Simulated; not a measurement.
AlSi2H6 at 6 levels of theory: results, times and hardware

AlSi2H6 has 9 atoms, and is taken here with a charge of +1 and with spin multiplicity 1. A run at the CCSD(T)/def2-TZVPP level (210 basis functions) took 47 s, on 2 threads of an Intel Xeon Platinum 8259CL (Cascade Lake).

Neighbour distances: Si–Si 2.35 Å, Al–Si 2.41 to 2.84 Å, Si–H 1.48 to 1.58 Å, Al–H 1.56 Å. Single points, run with an electronic-structure code. Settings: def2-TZVPP (210 functions). Each run used 2 threads of an Intel Xeon Platinum 8259CL (Cascade Lake).

Method     Energy (hartree)  Correlation energy (hartree)  HOMO–LUMO gap (eV)  Wall time  Notes
PBE-D4     −824.30313        –                             –                   4.1 s
r²SCAN-D4  −824.65942        –                             –                   5.5 s
B3LYP-D4   −824.82244        –                             –                   6.0 s
PBE0-D4    −824.38629        –                             4.86                4.3 s
ωB97M-V    −824.66165        –                             –                   16 s
CCSD(T)    −823.40319        −0.38054                      –                   47 s       15 frozen orbitals

At the same numerical settings on the same kind of machine, r²SCAN-D4 took about 1.4 times as long as PBE-D4, ωB97M-V about 3.8 times and CCSD(T) about 12 times.

The CCSD(T) run was launched with:
    dft run in.yaml --threads 2 --pin off --events-out ev --progress --plain --max-ram 4352MiB

Times are wall-clock times, each measured once on a shared host, where other jobs can slow it. The program was a development build of December 2026, and later builds may differ in speed. Unless noted, its times include a search for a lower state from other starts. The results hold for the settings shown, and need not be converged.
